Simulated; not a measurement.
# The cost of calculations on HgZnSe2

The system is a crystal of composition HgZnSe2. A run at the r²SCAN level (8 atoms, 6×4×4 k mesh) took 62 s, on 2 threads of an Arm Neoverse V2. Every run below took under five minutes.

Cell: 8 atoms, space group Pmn2_1, edges of 4.160, 8.394 and 5.922 Å, angles of 90°, 25.85 Å³ per atom. Single points with forces, stress and bands on a path, computed with an electronic-structure code. Settings: a 6×4×4 k mesh; no spin polarisation. Each run used 2 threads of an Arm Neoverse V2.

| Method | Basis | Gap (eV) | Pressure (GPa) | Largest force (eV/Å) | Wall time |
| --- | --- | --- | --- | --- | --- |
| PBE | PAW, 420 eV | none | 2.0 | 0.035 | 32 s |
| r²SCAN | PAW, 500 eV | 0.34 | 0.0 | 0.001 | 62 s |

No ratio is drawn from the two times, since the runs differ in settings.

The r²SCAN run was launched with `dft run input.yaml --threads 2 --pin off --max-ram 3686MiB --backend cpu --events-out ev --progress --plain --runs-dir out`.

Times are wall-clock times, each measured once on a shared host, where other jobs can slow it. The program was a development build of December 2026, and later builds may differ in speed. Gaps are read on the k mesh, which can miss the band edges. Results belong to these settings; their convergence is not shown here.
